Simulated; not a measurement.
# Timings for Si46C48N: PBEsol and HSE06

The system is a supercell of composition Si46C48N with a charge of −2 per cell. A run at the HSE06 level (95 atoms, 1×1×1 shifted k mesh) finished in 29 s, on one NVIDIA GB200 GPU and 8 threads of an Arm Neoverse V2. Every run below took under a minute.

Cell: 95 atoms, edges of 9.234, 10.663 and 10.076 Å, angles of 90°, 10.44 Å³ per atom. Single point with forces, populations and analysis of states, computed with an electronic-structure code. Settings: plane waves to 420 eV with PAW; a 1×1×1 shifted k mesh; spin-polarised; symmetry off. HSE06 took 29 s on one NVIDIA GB200 GPU and 8 threads of an Arm Neoverse V2. Result: gap 0.81 eV, largest force 0.389 eV/Å, net moment 1.00 μB.

At one k point in this cell, the results of HSE06 may be off.

Starting cell: 95 atoms, edges of 9.234, 10.663 and 10.076 Å, angles of 90°, 10.44 Å³ per atom. Its atoms' positions may differ from those above. Relaxation of the atoms, run with an electronic-structure code. Further output: populations. Settings: plane waves to 420 eV with PAW; a 1×1×1 shifted k mesh; spin-polarised; symmetry off. PBEsol took 11 s on one NVIDIA GB200 GPU and 8 threads of an Arm Neoverse V2. Result: gap 0.19 eV, net moment 1.00 μB.

The HSE06 run was launched with `dft run in.yaml --threads 8 --pin off --max-ram 118750MiB --runs-dir r --events-out ev --progress --plain --backend cuda --devices 0, --max-vram 170GiB`.

Each time is the wall time of a single run on a shared host, where other jobs can slow it. Other jobs may have used the GPU too. The program was a development build of December 2026, and later builds may differ in speed. With spin, its times can include a search for a lower state. Gaps lie between the cell's highest filled and lowest empty level on the k mesh. Some runs may not have reached the lowest state. Results belong to these settings; their convergence is not shown here.
